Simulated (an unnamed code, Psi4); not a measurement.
How long does CCSDT(Q) take for CCuO?

CCuO has 3 atoms, and is taken here as neutral and with spin multiplicity 2. A run at the CCSDT(Q)/def2-SVP level (59 basis functions) needed 27 s in the unnamed code, on one NVIDIA H100 GPU and 2 threads of an AMD EPYC 7R13 (Zen 3). Every run below took under five minutes.

Neighbour distances: Cu–C 1.92 Å, C–O 1.12 Å. The geometry need not be a minimum. Single points, computed with the unnamed code. Settings: def2-SVP (59 functions).

Method         Energy (hartree)  Correlation energy (hartree)  Wall time  Hardware                                            Notes
PBE            −1753.11026       –                             3.8 s      1 thread, AMD EPYC 7R13 (Zen 3)                     unrestricted
revPBE         −1753.34945       –                             4.1 s      1 thread, AMD EPYC 7R13 (Zen 3)                     unrestricted
B97M-V         −1753.11005       –                             13 s       1 thread, AMD EPYC 7R13 (Zen 3)                     unrestricted
r²SCAN         −1753.40564       –                             8.5 s      1 thread, AMD EPYC 7R13 (Zen 3)                     unrestricted
HF             −1751.30854       –                             1.9 s      1 thread, AMD EPYC 7R13 (Zen 3)                     unrestricted
B3LYP          −1753.52318       –                             4.4 s      1 thread, AMD EPYC 7R13 (Zen 3)                     unrestricted
PBE0           −1753.10258       –                             2.3 s      1 thread, AMD EPYC 7R13 (Zen 3)                     unrestricted
ωB97M-V        −1753.35327       –                             8.0 s      1 thread, AMD EPYC 7R13 (Zen 3)                     unrestricted
B2PLYP         −1753.04322       –                             3.2 s      1 thread, AMD EPYC 7R13 (Zen 3)                     11 frozen orbitals; unrestricted
RPA@PBE        −1752.08885       −0.84061                      7.5 s      1 thread, AMD EPYC 7R13 (Zen 3)                     11 frozen orbitals; unrestricted
MRCISD+Q(3,3)  −1751.87795       –                             15 s       1 × NVIDIA H100 + 2 threads, AMD EPYC 7R13 (Zen 3)  frozen core; restricted open-shell
CCSD(T)        −1751.90514       −0.59660                      35 s       1 thread, AMD EPYC 7R13 (Zen 3)                     11 frozen orbitals; unrestricted
CCSDT(Q)       −1751.90483       −0.59628                      27 s       1 × NVIDIA H100 + 2 threads, AMD EPYC 7R13 (Zen 3)  11 frozen orbitals; unrestricted

No ratio to PBE is drawn for the higher levels, because of different hardware or settings or searches for a lower state. CCSDT(Q) lies 0.31 millihartree above CCSD(T).

Another geometry was used too. Neighbour distances: Cu–C 1.81 Å, C–O 1.20 Å. Single points, run with Psi4 1.11. Settings: unrestricted.

Method      Basis                        Energy (hartree)  Correlation energy (hartree)  Dipole (D)  Hardware                                       Notes
PBE         aug-cc-pVDZ (105 functions)  −1753.50750       –                             1.58        1 thread, Intel Xeon 6975P-C (Granite Rapids)  also forces
HF          3-21G (45 functions)         −1742.72559       –                             0.71        1 thread, Intel Xeon 6975P-C (Granite Rapids)
PBE0        3-21G (45 functions)         −1744.55570       –                             1.05        1 thread, Intel Xeon 6975P-C (Granite Rapids)  also forces
DSD-PBEP86  aug-cc-pVDZ (105 functions)  −1753.10887       –                             –           1 thread, AMD EPYC 9R45 (Zen 5)                7 frozen orbitals
MP3         aug-cc-pVDZ (105 functions)  −1752.49488       −0.82949                      –           1 thread, AMD EPYC 9R45 (Zen 5)                7 frozen orbitals

Another geometry was used too. Neighbour distances: Cu–C 1.86 Å, C–O 1.15 Å. Single points, computed with the unnamed code. Settings: def2-TZVP (107 functions); unrestricted; no search from other starts; started from an earlier run. Each one ran with 4 threads of an Arm Neoverse V2.

Method  Energy (hartree)  Correlation energy (hartree)  Wall time  Notes
PBE-D4  −1753.51032       –                             0.80 s
MP2     −1752.47576       −0.80232                      0.65 s     11 frozen orbitals

No cost ratio is given, because of a start from an earlier run.

The CCSDT(Q)/def2-SVP run was launched with:
    dft run in.yaml --threads 2 --pin off --events-out ev --progress --plain --max-ram 16896MiB --backend cuda --devices 0, --max-vram 18GiB

Each time is the wall time of a single run on a shared host, where other jobs can slow it. Other jobs may have used the GPU too. The times of the unnamed code are those of a development build of December 2026. Unless noted, its times include a search for a lower state from other starts. Results belong to these settings; their convergence is not shown here.
